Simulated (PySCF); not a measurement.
# The cost of calculations on ReOF3

ReOF3 has 5 atoms, and is taken here as neutral and with spin multiplicity 1. A run at the B3LYP level (88 basis functions) needed 3.2 s in PySCF, on 2 threads of an Arm Neoverse V1, building on an earlier run.

Neighbour distances: Re–F 1.84 to 1.88 Å, Re–O 1.70 Å. Single points with forces, run with PySCF 2.14.0. Settings: Re def2-SVP with ECP60, O def2-SVP, F def2-SVP (88 functions); density fitting; started from an earlier run. Each one ran with 2 threads of an Arm Neoverse V1.

| Method | Energy (hartree) | HOMO–LUMO gap (eV) | Dipole (D) | Wall time |
| --- | --- | --- | --- | --- |
| BLYP | −452.83920 | 0.84 | 0.07 | 3.5 s |
| M06-L | −452.84414 | 1.19 | 0.16 | 4.7 s |
| HF | −450.40882 | 11.86 | 0.28 | 1.8 s |
| B3LYP | −452.86548 | 2.84 | 0.18 | 3.2 s |

No ratio to BLYP is drawn for M06-L or B3LYP, because of a start from an earlier run.

The B3LYP run was launched with `OMP_NUM_THREADS=2 python run.py`.

Each time is the wall time of a single run on a shared host, where other jobs can slow it. Results belong to these settings; their convergence is not shown here.
